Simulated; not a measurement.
# The cost of calculations on C4H4BrNS

C4H4BrNS (SMILES Nc1sccc1Br) has 11 atoms, and is taken here as neutral and with spin multiplicity 1. A run at the CCSD(T)/def2-SVP level (140 basis functions) took 70 s, on 2 threads of an Arm Neoverse V1.

Neighbour distances include: C–Br 1.88 Å, C–S 1.73 to 1.74 Å, C–N 1.37 Å, C–C 1.36 to 1.43 Å. Single points, computed with an electronic-structure code. Hardware for each run: 2 threads of an Arm Neoverse V1.

| Method | Basis | Energy (hartree) | Correlation energy (hartree) | Wall time | Notes |
| --- | --- | --- | --- | --- | --- |
| MP2 | def2-TZVPP (301 functions) | −3179.55491 | −1.29440 | 23 s | 19 frozen orbitals |
| CCSD(T) | def2-SVP (140 functions) | −3178.69643 | −1.12806 | 70 s | 19 frozen orbitals |

No ratio is drawn from the two times, since the runs differ in settings.

Another geometry was used too. Neighbour distances include: C–Br 1.90 Å, C–S 1.73 to 1.74 Å, C–N 1.37 Å, C–C 1.35 to 1.41 Å. Single point, run with an electronic-structure code. Settings: def2-SVP (140 functions); no search from other starts. r²SCAN-D4 took 4.8 s on 2 threads of an Arm Neoverse V1. Result: energy −3181.17838 hartree, HOMO–LUMO gap 4.15 eV.

The CCSD(T)/def2-SVP run was launched with `dft run input.yaml --threads 2 --pin off --max-ram 5220MiB --events-out events.jsonl --progress --plain --runs-dir runs`.

Times are wall-clock times, each measured once on a host shared with other jobs, which makes it rough. The program was a development build of December 2026, and later builds may differ in speed. Unless noted, its times include a search for a lower state from other starts. Results belong to these settings; their convergence is not shown here.
